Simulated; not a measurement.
How long does r²SCAN take for BSnHO?

BSnHO has 4 atoms, and is taken here as neutral and with spin multiplicity 1. A run at the r²SCAN-D4/def2-SVP level (59 basis functions) finished in 0.84 s, on 2 threads of an Arm Neoverse V1. Every run below took under ten seconds.

Neighbour distances: Sn–O 2.04 Å, B–O 1.24 Å, Sn–H 1.95 Å. Single points, computed with an electronic-structure code. Each run used 2 threads of an Arm Neoverse V1.

Method     Basis                    Energy (hartree)  Wall time  Notes
r²SCAN-D4  def2-SVP (59 functions)  −314.88163        0.84 s     no search from other starts; core potential
HF         STO-3G (38 functions)    −6062.01145       0.24 s

No cost ratio is given, since the runs differ in settings.

The r²SCAN-D4/def2-SVP run was launched with:
    dft run input.yaml --threads 2 --pin off --max-ram 4350MiB --events-out events.jsonl --progress --plain --runs-dir runs

Times are wall-clock times, each measured once on a shared host, where other jobs can slow it. The program was a development build of December 2026, and later builds may differ in speed. Unless noted, its times include a search for a lower state from other starts. Results belong to these settings; their convergence is not shown here.
